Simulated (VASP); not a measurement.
# Timings for PaRe: PBE and HSE06

The system is a crystal of composition PaRe. A run at the HSE06 level (2 atoms, 6×6×6 k mesh) took 48 min in VASP, with 4 MPI ranks on an Intel Xeon 6975P-C (Granite Rapids).

Cell: 2 atoms, space group Pm-3m, edges of 3.482 Å, angles of 90°, 21.11 Å³ per atom. Single points with populations, computed with VASP 6.6.1. Settings: a 6×6×6 k mesh; spin-polarised.
- PBE+U (plane waves to 600 eV with PAW (Pa, Re); U = 3 eV on Pa): 34 s with 1 MPI rank on an Intel Xeon; no gap, pressure 0.5 GPa, net moment 0.00 μB
- HSE06 (plane waves to 520 eV with PAW (Pa, Re)): 48 min with 4 MPI ranks on an Intel Xeon 6975P-C (Granite Rapids); no gap, pressure −5.2 GPa, net moment 0.07 μB

No ratio is drawn from the two times, since the runs differ in hardware and settings. The time of HSE06 includes a first step with PBE, which took 14 s.

Each step of the HSE06 run was launched with `mpirun -np 4 vasp_std > vasp.out`.

Each time is the wall time of a single run on a shared host, where other jobs can slow it. Results belong to these settings; their convergence is not shown here.
